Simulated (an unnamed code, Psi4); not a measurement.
# How long does RPA@PBE take for H2O3?

H2O3 (SMILES OOO) has 5 atoms, and is taken here as neutral and with spin multiplicity 3, which need not be its ground state. A run at the RPA@PBE/6-31G* level (49 basis functions) needed 6.9 s in the unnamed code, on 1 thread of an Intel Xeon Platinum 8259CL (Cascade Lake).

Neighbour distances: O–O 1.40 Å, O–H 0.97 Å. Single points, computed with Psi4 1.11. Settings: cc-pVTZ (118 functions); unrestricted.

| Method | Energy (hartree) | Correlation energy (hartree) | Dipole (D) | Notes |
| --- | --- | --- | --- | --- |
| PBE | −226.37323 | – | 0.41 | also forces |
| r²SCAN | −226.48783 | – | 0.30 |  |
| HF | −225.44196 | – | 0.08 | also forces |
| PBE0 | −226.34600 | – | 0.24 | also forces |
| ωB97M-V | −226.50629 | – | 0.21 |  |
| ωB97X-V | −226.49439 | – | 0.23 |  |
| DSD-PBEP86 | −226.24249 | – | – | 3 frozen orbitals; density fitting for correlation |
| MP2 | −226.14178 | −0.69982 | – | 3 frozen orbitals |

No ratio to PBE is drawn for the higher levels, since the runs differ in hardware or settings.

The geometry is the same as above. Single points, computed with the unnamed code. Settings: unrestricted.

| Method | Basis | Energy (hartree) | Correlation energy (hartree) | Wall time | Hardware | Notes |
| --- | --- | --- | --- | --- | --- | --- |
| SVWN5 | cc-pVTZ (118 functions) | −225.00087 | – | 8.7 s | 1 thread, Arm Neoverse V2 |  |
| HF | cc-pVTZ (118 functions) | −225.44279 | – | 18 s | 1 thread, Arm Neoverse V2 |  |
| B3LYP | 6-31G* (49 functions) | −226.47439 | – | 6.3 s | 1 thread, Arm Neoverse V2 |  |
| MP2 | cc-pVTZ (118 functions) | −226.13861 | −0.69582 | 24 s | 1 thread, Arm Neoverse V2 | 3 frozen orbitals |
| RPA@PBE | 6-31G* (49 functions) | −226.11038 | −0.84366 | 6.9 s | 1 thread, Intel Xeon Platinum 8259CL (Cascade Lake) | 3 frozen orbitals; density fitting |

No ratio to SVWN5/cc-pVTZ is drawn for B3LYP/6-31G*, MP2/cc-pVTZ or RPA@PBE/6-31G*, since the runs differ in hardware or settings.

The RPA@PBE/6-31G* run was launched with `dft run molecule.yaml --threads 1 --pin off --max-ram 2610MiB --events-out events.jsonl --progress --plain --runs-dir runs`.

Each time is the wall time of a single run on a shared host, where other jobs can slow it. The unnamed code was a development build of December 2026, and later builds may differ in speed. Unless noted, its times include a search for a lower state from other starts. Results belong to these settings; their convergence is not shown here.
